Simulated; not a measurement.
The cost of calculations on C3H9AlSe3

C3H9AlSe3 (SMILES C[Se][Al]([Se]C)[Se]C) has 16 atoms, and is taken here as neutral and with spin multiplicity 1. A run at the CCSD(T)/def2-TZVPP level (405 basis functions) finished in 27 s, on one NVIDIA H100 GPU and 4 threads of an AMD EPYC 7R13 (Zen 3).

Neighbour distances: Al–Se 2.31 Å, C–Se 1.97 Å, C–H 1.09 Å. Single points, computed with an electronic-structure code. Each run used one NVIDIA H100 GPU and 4 threads of an AMD EPYC 7R13 (Zen 3).

Method      Basis                       Energy (hartree)  Correlation energy (hartree)  HOMO–LUMO gap (eV)  Wall time  Notes
LDA         def2-TZVPP (405 functions)  −7554.56061       –                             4.14                4.9 s
BLYP-D4     def2-TZVPP (405 functions)  −7567.08336       –                             4.20                8.0 s
B97M-V      def2-TZVPP (405 functions)  −7565.64435       –                             4.76                10 s
r²SCAN-D4   def2-TZVPP (405 functions)  −7566.88855       –                             4.69                8.0 s      also forces
HSE06-D4    def2-TZVPP (405 functions)  −7565.91469       –                             5.25                7.0 s
PBE0-D4     def2-TZVPP (405 functions)  −7565.91962       –                             6.01                5.5 s
r²SCANh-D4  def2-TZVPP (405 functions)  −7566.87399       –                             5.34                8.5 s
PBE-QIDH    def2-TZVPP (405 functions)  −7564.85300       –                             –                   5.5 s      35 frozen orbitals
MP2         def2-QZVPP (778 functions)  −7563.01009       −2.37360                      –                   10 s       35 frozen orbitals
RPA@PBE     def2-TZVPP (405 functions)  −7562.64504       −2.25907                      –                   12 s       35 frozen orbitals
CCSD(T)     def2-TZVPP (405 functions)  −7562.01668       −1.53383                      –                   27 s       35 frozen orbitals

No ratio to LDA/def2-TZVPP is drawn for the higher levels, because of different settings or a GPU on a shared host.

The CCSD(T)/def2-TZVPP run was launched with:
    dft run in.yaml --threads 4 --pin off --events-out ev --progress --plain --max-ram 66560MiB --backend cuda --devices 0, --max-vram 37GiB

Times are wall-clock times, each measured once on a shared host, where other jobs can slow it. Other jobs may have used the GPU too. The times of the program are those of a development build of December 2026. Unless noted, its times include a search for a lower state from other starts. The results hold for the settings shown, and need not be converged.
